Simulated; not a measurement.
# How long does PBE0 take for Mg3N2?

Mg3N2 has 5 atoms, and is taken here with a charge of −1 and with spin multiplicity 2. A run at the PBE0-D4/def2-TZVPD level (179 basis functions) needed 18 s, on 4 threads of an Arm Neoverse N1, building on an earlier run. Every run below took under a minute.

Neighbour distances: Mg–Mg 3.01 Å, Mg–N 2.03 Å. Single points, computed with an electronic-structure code. Settings: def2-TZVPD (179 functions); unrestricted; no search from other starts; started from an earlier run. Each run used 4 threads of an Arm Neoverse N1.

| Method | Energy (hartree) | Wall time |
| --- | --- | --- |
| PBE-D4 | −709.27585 | 5.5 s |
| r²SCAN-D4 | −709.62622 | 29 s |
| PBE0-D4 | −709.30645 | 18 s |

No ratio to PBE-D4 is drawn for r²SCAN-D4 or PBE0-D4, because of a start from an earlier run. The highest filled level lies above zero in at least one run, where the extra charge is then held only by the finite basis. ⟨S²⟩ of the unrestricted determinant reaches 1.47, against 0.75 for a pure spin state.

The PBE0-D4 run was launched with `dft run in.yaml --threads 4 --pin off --events-out ev --progress --plain --max-ram 3916MiB`.

Each time is the wall time of a single run on a shared host, where other jobs can slow it. The program was a development build of December 2026, and later builds may differ in speed. Results belong to these settings; their convergence is not shown here.
